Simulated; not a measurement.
# BGeH2 at 11 levels of theory: results, times and hardware

BGeH2 has 4 atoms, and is taken here with a charge of +1 and with spin multiplicity 5, which need not be its ground state. A run at the CCSDTQ/cc-pVDZ level (51 basis functions) finished in 25 s, on one NVIDIA H100 GPU and 2 threads of an AMD EPYC 7R13 (Zen 3). Every run below took under a minute.

Neighbour distances: B–Ge 1.93 Å, Ge–H 1.54 Å. Single points, run with an electronic-structure code. Settings: unrestricted.

| Method | Basis | Energy (hartree) | Correlation energy (hartree) | Wall time | Hardware | Notes |
| --- | --- | --- | --- | --- | --- | --- |
| PBE | cc-pVTZ (101 functions) | −2102.08568 | – | 3.0 s | 1 × NVIDIA H100 + 2 threads, AMD EPYC 7R13 (Zen 3) |  |
| r²SCAN | cc-pVTZ (101 functions) | −2102.42586 | – | 2.7 s | 1 × NVIDIA H100 + 2 threads, AMD EPYC 7R13 (Zen 3) |  |
| HF | cc-pVTZ (101 functions) | −2100.67652 | – | 5.5 s | 1 thread, AMD EPYC 7R13 (Zen 3) |  |
| B3LYP | cc-pVTZ (101 functions) | −2102.48859 | – | 2.0 s | 1 × NVIDIA H100 + 2 threads, AMD EPYC 7R13 (Zen 3) |  |
| PBE0 | cc-pVTZ (101 functions) | −2102.14397 | – | 1.8 s | 1 × NVIDIA H100 + 2 threads, AMD EPYC 7R13 (Zen 3) |  |
| ωB97M-V | cc-pVTZ (101 functions) | −2102.29535 | – | 3.6 s | 1 × NVIDIA H100 + 2 threads, AMD EPYC 7R13 (Zen 3) |  |
| B2PLYP | cc-pVTZ (101 functions) | −2101.99336 | – | 5.5 s | 1 × NVIDIA H100 + 2 threads, AMD EPYC 7R13 (Zen 3) | 15 frozen orbitals |
| RPA@PBE | cc-pVTZ (101 functions) | −2100.94446 | −0.30550 | 2.3 s | 1 × NVIDIA H100 + 2 threads, AMD EPYC 7R13 (Zen 3) | 15 frozen orbitals |
| CCSD(T) | cc-pVTZ (101 functions) | −2100.83122 | −0.15698 | 3.7 s | 1 × NVIDIA H100 + 2 threads, AMD EPYC 7R13 (Zen 3) | 15 frozen orbitals |
| CCSDT(Q) | cc-pVTZ (101 functions) | −2100.83320 | −0.15895 | 11 s | 1 × NVIDIA H100 + 2 threads, AMD EPYC 7R13 (Zen 3) | 15 frozen orbitals |
| CCSDTQ | cc-pVDZ (51 functions) | −2100.73258 | −0.13462 | 25 s | 1 × NVIDIA H100 + 2 threads, AMD EPYC 7R13 (Zen 3) | 15 frozen orbitals |

No ratio to PBE/cc-pVTZ is drawn for the higher levels, because of different settings or searches for a lower state. Some correlated runs don't start from the lowest Hartree–Fock determinant. CCSDT(Q)/cc-pVTZ lies 1.98 millihartree below CCSD(T)/cc-pVTZ.

The CCSDTQ/cc-pVDZ run was launched with `dft run in.yaml --threads 2 --pin off --events-out ev --progress --plain --max-ram 16896MiB --backend cuda --devices 0, --max-vram 18GiB`.

Each time is the wall time of a single run on a shared host, where other jobs can slow it. Other jobs may have used the GPU too. The times of the program are those of a development build of December 2026. Unless noted, its times include a search for a lower state from other starts. The results hold for the settings shown, and need not be converged.
